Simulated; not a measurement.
# C4H6AlFO2 at 2 levels of theory: results, times and hardware

C4H6AlFO2 has 14 atoms, and is taken here as neutral and with spin multiplicity 1. A run at the r²SCAN-D4/def2-SVP level (146 basis functions) needed 2.0 s, on 4 threads of an Arm Neoverse V1. Every run below took under ten seconds.

Neighbour distances include: Al–F 1.66 Å, Al–O 1.77 to 1.81 Å, C–O 1.25 to 1.29 Å, C–C 1.39 to 1.70 Å. Single points, computed with an electronic-structure code. Each run used 4 threads of an Arm Neoverse V1.
- r²SCAN-D4 (def2-SVP, 146 functions; no search from other starts): 2.0 s; energy −648.26192 hartree
- HF (STO-3G, 50 functions): 0.22 s; energy −637.91000 hartree

No cost ratio is given, since the runs differ in settings.

The r²SCAN-D4/def2-SVP run was launched with `dft run input.yaml --threads 4 --pin off --max-ram 7830MiB --events-out events.jsonl --progress --plain --runs-dir runs`.

Each time is the wall time of a single run on a shared host, where other jobs can slow it. The program was a development build of December 2026, and later builds may differ in speed. Unless noted, its times include a search for a lower state from other starts. Results belong to these settings; their convergence is not shown here.
